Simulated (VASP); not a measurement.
# The cost of calculations on MgCd3O4

The system is a crystal of composition MgCd3O4. A run at the r²SCAN level (8 atoms, 12×12×4 k mesh) took 15 min in VASP, with 1 MPI rank on an Intel Xeon.

Cell: 8 atoms, space group P4/mmm, edges of 3.308, 3.308 and 9.330 Å, angles of 90°, 12.76 Å³ per atom. Single points with forces and stress, computed with VASP 6.6.1. Settings: plane waves to 520 eV with PAW (Cd, Mg, O); a 12×12×4 k mesh; no spin polarisation.
- PBE: 6.9 min with 1 MPI rank on an Intel Xeon Platinum 8488C (Sapphire Rapids); no gap, pressure 1.0 GPa, largest force 0.039 eV/Å
- PBEsol: 6.9 min with 1 MPI rank on an Intel Xeon Platinum 8488C (Sapphire Rapids); no gap, pressure −4.8 GPa, largest force 0.047 eV/Å
- r²SCAN (also fields on a grid): 15 min with 1 MPI rank on an Intel Xeon; gap 0.25 eV, pressure −3.9 GPa, largest force 0.008 eV/Å

No ratio to PBE is drawn for r²SCAN, since the runs differ in hardware and settings. r²SCAN gives a gap of 0.25 eV where PBE gives none. The time of r²SCAN includes a first step with PBE, which took 4.1 min.

Each step of the r²SCAN run was launched with `mpirun -np 1 vasp_std > vasp.out`.

Each time is the wall time of a single run on a shared host, where other jobs can slow it. Gaps are read on the k mesh, which can miss the band edges. Results belong to these settings; their convergence is not shown here.
